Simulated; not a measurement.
# Timings for LaI3: PBE and r²SCAN

The system is a crystal of composition LaI3. A run at the r²SCAN level (8 atoms, 3×3×6 k mesh) finished in 3.9 min, on 1 thread of an Intel Xeon at 2.7 GHz, building on an earlier run. Every run below took under five minutes.

Cell: 8 atoms, space group P6_3/mmc, edges of 11.997, 11.997 and 4.236 Å, angles of 90°, 90° and 120°, 65.99 Å³ per atom. Single points with bands on a path, run with an electronic-structure code. Settings: a 3×3×6 k mesh; no spin polarisation. Each run used 1 thread of an Intel Xeon at 2.7 GHz.

| Method | Basis | Gap (eV) | Pressure (GPa) | Wall time | Notes |
| --- | --- | --- | --- | --- | --- |
| PBE | PAW, 420 eV | 2.44 | 0.0 | 4.1 min | also forces, stress, DOS, Bader charges, populations and fields on a grid |
| r²SCAN | PAW, 500 eV | 2.83 | – | 3.9 min | started from an earlier run |

No cost ratio is given, since the runs differ in settings.

The r²SCAN run was launched with `dft run input.yaml --threads 1 --pin off --max-ram 2560MiB --backend cpu --events-out ev --progress --plain --runs-dir out`.

Each time is the wall time of a single run on a shared host, where other jobs can slow it. The times of the program are those of a development build of December 2026. Gaps are read on the k mesh, which can miss the band edges. Results belong to these settings; their convergence is not shown here.
